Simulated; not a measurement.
# How long does ωB97 take for C2H4ClNSi?

C2H4ClNSi (SMILES N=C=C([SiH3])Cl) has 9 atoms, and is taken here as neutral and with spin multiplicity 3, which need not be its ground state. A run at the ωB97/pcseg-2 level (214 basis functions) needed 6.0 s, on 4 threads of an Arm Neoverse V2.

Neighbour distances include: C–Cl 1.74 Å, Si–C 1.86 Å, C–N 1.21 Å, C–C 1.31 Å. Single points, computed with an electronic-structure code. Settings: unrestricted. Each one ran with 4 threads of an Arm Neoverse V2.

| Method | Basis | Energy (hartree) | Dipole (D) | Wall time | Notes |
| --- | --- | --- | --- | --- | --- |
| PBEsol | ANO-RCC-VTZP (214 functions) | −882.79880 | – | 62 s |  |
| ωB97 | pcseg-2 (214 functions) | −882.92166 | 1.89 | 6.0 s | no search from other starts; density fitting; also forces |

No ratio is drawn from the two times, since the runs differ in settings.

The ωB97/pcseg-2 run was launched with `dft run in.yaml --threads 4 --pin off --events-out ev --progress --plain --max-ram 10444MiB`.

Times are wall-clock times, each measured once on a host shared with other jobs, which makes it rough. The program was a development build of December 2026, and later builds may differ in speed. Unless noted, its times include a search for a lower state from other starts. Results belong to these settings; their convergence is not shown here.
